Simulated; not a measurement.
# What ωB97X-V and ωB97M-V cost for C4H8Si

C4H8Si (SMILES C=C=C(C)[SiH3]) has 13 atoms, and is taken here as neutral and with spin multiplicity 3, which need not be its ground state. A run at the ωB97M-V/cc-pVTZ level (266 basis functions) needed 1.7 min, on 4 threads of an Arm Neoverse V2. Every run below took under five minutes.

Neighbour distances: Si–C 1.87 Å, C–C 1.30 to 1.51 Å, Si–H 1.48 to 1.49 Å, C–H 1.09 Å. Single point with forces, computed with an electronic-structure code. Settings: cc-pVTZ (266 functions); unrestricted. ωB97M-V took 1.7 min on 4 threads of an Arm Neoverse V2. Result: energy −446.44732 hartree, dipole 1.07 D.

Another geometry was used too. Neighbour distances: Si–C 1.87 Å, C–C 1.29 to 1.43 Å, Si–H 1.51 to 1.52 Å, C–H 1.04 to 1.16 Å. The geometry need not be a minimum. Single point with forces, computed with an electronic-structure code. Settings: aug-cc-pVDZ (191 functions); unrestricted. ωB97X-V took 29 s on 4 threads of an Arm Neoverse V2. Result: energy −446.39679 hartree, dipole 0.96 D.

The ωB97M-V/cc-pVTZ run was launched with `dft run in.yaml --threads 4 --pin off --events-out ev --progress --plain --max-ram 10444MiB`.

Each time is the wall time of a single run on a shared host, where other jobs can slow it. The program was a development build of December 2026, and later builds may differ in speed. Unless noted, its times include a search for a lower state from other starts. The results hold for the settings shown, and need not be converged.
